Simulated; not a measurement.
# C2H4AlN at 6 levels of theory: results, times and hardware

C2H4AlN has 8 atoms, and is taken here as neutral and with spin multiplicity 1. A run at the CCSD(T)/def2-TZVPP level (191 basis functions) finished in 36 s, on 2 threads of an Arm Neoverse V2. Every run below took under a minute.

Neighbour distances include: Al–N 1.93 Å, Al–C 1.88 to 2.30 Å, C–N 1.54 Å, C–C 1.35 Å. Single points, computed with an electronic-structure code. Settings: def2-TZVPP (191 functions). Each one ran with 2 threads of an Arm Neoverse V2.
- PBE-D4: 1.8 s; energy −375.46014 hartree
- r²SCAN-D4: 3.7 s; energy −375.65455 hartree
- B3LYP-D4: 2.1 s; energy −375.79271 hartree
- PBE0-D4: 2.4 s; energy −375.48586 hartree, HOMO–LUMO gap 3.79 eV
- ωB97M-V: 7.5 s; energy −375.68664 hartree
- CCSD(T) (8 frozen orbitals): 36 s; energy −375.04065 hartree, correlation energy −0.66040 hartree

On like hardware and at like settings, r²SCAN-D4 took about 2.0 times as long as PBE-D4, ωB97M-V about 4.2 times and CCSD(T) about 20 times.

The CCSD(T) run was launched with `dft run in.yaml --threads 2 --pin off --events-out ev --progress --plain --max-ram 4352MiB`.

Each time is the wall time of a single run on a host shared with other jobs, which makes it rough. The program was a development build of December 2026, and later builds may differ in speed. Unless noted, its times include a search for a lower state from other starts. Results belong to these settings; their convergence is not shown here.
